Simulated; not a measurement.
# The cost of calculations on C9H10N2

C9H10N2 (SMILES CN(C)c1ccc(C#N)cc1) has 21 atoms, and is taken here as neutral and with spin multiplicity 1. A run at the CCSD(T)/def2-TZVPP level (481 basis functions) took 3.0 min, on one NVIDIA H100 GPU and 4 threads of an AMD EPYC 7R13 (Zen 3). Every run below took under five minutes.

Neighbour distances: C–N 1.15 to 1.44 Å, C–C 1.38 to 1.42 Å, C–H 1.08 to 1.10 Å. Single points, computed with an electronic-structure code. Each run used one NVIDIA H100 GPU and 4 threads of an AMD EPYC 7R13 (Zen 3).

| Method | Basis | Energy (hartree) | Correlation energy (hartree) | HOMO–LUMO gap (eV) | Dipole (D) | Wall time | Notes |
| --- | --- | --- | --- | --- | --- | --- | --- |
| LDA | def2-TZVPP (481 functions) | −454.53158 | – | 3.45 | – | 14 s |  |
| BLYP-D4 | def2-TZVPP (481 functions) | −458.49794 | – | 3.50 | – | 7.0 s |  |
| B97M-V | def2-TZVPP (481 functions) | −458.63684 | – | 3.90 | – | 13 s |  |
| r²SCAN-D4 | def2-TZVPP (481 functions) | −458.37180 | – | 3.78 | 8.08 | 11 s | also forces |
| BHLYP-D4 | def2-TZVPP (481 functions) | −458.37441 | – | 7.08 | – | 9.0 s |  |
| HSE06-D4 | def2-TZVPP (481 functions) | −458.07503 | – | 4.52 | – | 11 s |  |
| PBE0-D4 | def2-TZVPP (481 functions) | −458.10170 | – | 5.26 | – | 18 s |  |
| B2PLYP | def2-TZVPP (481 functions) | −458.23970 | – | – | – | 14 s | 11 frozen orbitals |
| MP2 | def2-QZVPP (927 functions) | −457.65041 | −1.94769 | – | – | 16 s | 11 frozen orbitals |
| RPA@PBE | def2-TZVPP (481 functions) | −458.47209 | −2.89100 | – | – | 10 s | 11 frozen orbitals |
| CCSD(T) | def2-TZVPP (481 functions) | −457.64763 | −1.96391 | – | – | 3.0 min | 11 frozen orbitals |

No ratio to LDA/def2-TZVPP is drawn for the higher levels, because of different settings or a GPU on a shared host.

The CCSD(T)/def2-TZVPP run was launched with `dft run in.yaml --threads 4 --pin off --events-out ev --progress --plain --max-ram 66560MiB --backend cuda --devices 0, --max-vram 37GiB`.

Times are wall-clock times, each measured once on a shared host, where other jobs can slow it. Other jobs may have used the GPU too. The times of the program are those of a development build of December 2026. Unless noted, its times include a search for a lower state from other starts. The results hold for the settings shown, and need not be converged.
